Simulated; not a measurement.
# The cost of calculations on CHSi2

CHSi2 has 4 atoms, and is taken here with a charge of +1 and with spin multiplicity 5, which need not be its ground state. A run at the CCSDT(Q)/cc-pVDZ level (55 basis functions) needed 51 s, on 1 thread of an Arm Neoverse V2. Every run below took under a minute.

Neighbour distances: Si–Si 2.24 Å, Si–C 1.68 Å, C–H 1.07 Å. Single points, computed with an electronic-structure code. Settings: cc-pVDZ (55 functions). Each run used 1 thread of an Arm Neoverse V2.

| Method | Energy (hartree) | Correlation energy (hartree) | Wall time | Notes |
| --- | --- | --- | --- | --- |
| PBE | −616.80835 | – | 3.4 s | unrestricted |
| revPBE | −617.03422 | – | 4.1 s | unrestricted |
| r²SCAN | −617.07886 | – | 12 s | unrestricted; also forces |
| HF | −615.86394 | – | 1.8 s | unrestricted |
| B3LYP | −617.18664 | – | 3.9 s | unrestricted |
| BHLYP | −617.13528 | – | 4.5 s | unrestricted |
| ωB97M-V | −617.09913 | – | 21 s | unrestricted; also forces |
| B2PLYP | −616.85941 | – | 6.5 s | 11 frozen orbitals; unrestricted |
| RPA@PBE | −616.24642 | −0.40778 | 7.0 s | 11 frozen orbitals; unrestricted |
| SC-NEVPT2(12,11) | −616.06715 | – | 12 s | frozen core; restricted open-shell |
| CCSD(T) | −616.11437 | −0.25043 | 14 s | 11 frozen orbitals; unrestricted; also forces |
| BCCD(T) | −616.11444 | −0.25050 | 10 s | 11 frozen orbitals; unrestricted |
| CCSDT(Q) | −616.11741 | −0.25347 | 51 s | 11 frozen orbitals; unrestricted |

No ratio to PBE is drawn for the higher levels, because of different settings or searches for a lower state. CCSDT(Q) lies 3.04 millihartree below CCSD(T).

The CCSDT(Q) run was launched with `dft run in.yaml --threads 1 --pin off --events-out ev --progress --plain --max-ram 2393MiB`.

Times are wall-clock times, each measured once on a shared host, where other jobs can slow it. The program was a development build of December 2026, and later builds may differ in speed. Unless noted, its times include a search for a lower state from other starts. The results hold for the settings shown, and need not be converged.
